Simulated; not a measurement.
# Ag2HgGa2N3 at 2 levels of theory: results, times and hardware

The system is a crystal of composition Ag2HgGa2N3. A run at the r²SCAN level (8 atoms, 12×12×4 k mesh) took 47 s, on 1 thread of an Intel Xeon 6975P-C (Granite Rapids). Every run below took under a minute.

Cell: 8 atoms, space group P3m1, edges of 3.148, 3.148 and 13.150 Å, angles of 90°, 90° and 120°, 14.11 Å³ per atom. Single points with forces and stress, computed with an electronic-structure code. Settings: no spin polarisation. Hardware for each run: 1 thread of an Intel Xeon 6975P-C (Granite Rapids).
- PBE (plane waves to 420 eV with PAW; 6×6×2 mesh): 4.8 s; no gap, pressure 0.0 GPa, largest force 0.166 eV/Å
- r²SCAN (plane waves to 500 eV with PAW; 12×12×4 mesh): 47 s; no gap, pressure −4.2 GPa, largest force 0.389 eV/Å

No ratio is drawn from the two times, since the runs differ in settings.

The r²SCAN run was launched with `dft run input.yaml --threads 1 --pin off --max-ram 2560MiB --backend cpu --events-out ev --progress --plain --runs-dir out`.

Times are wall-clock times, each measured once on a shared host, where other jobs can slow it. The times of the program are those of a development build of December 2026. Results belong to these settings; their convergence is not shown here.
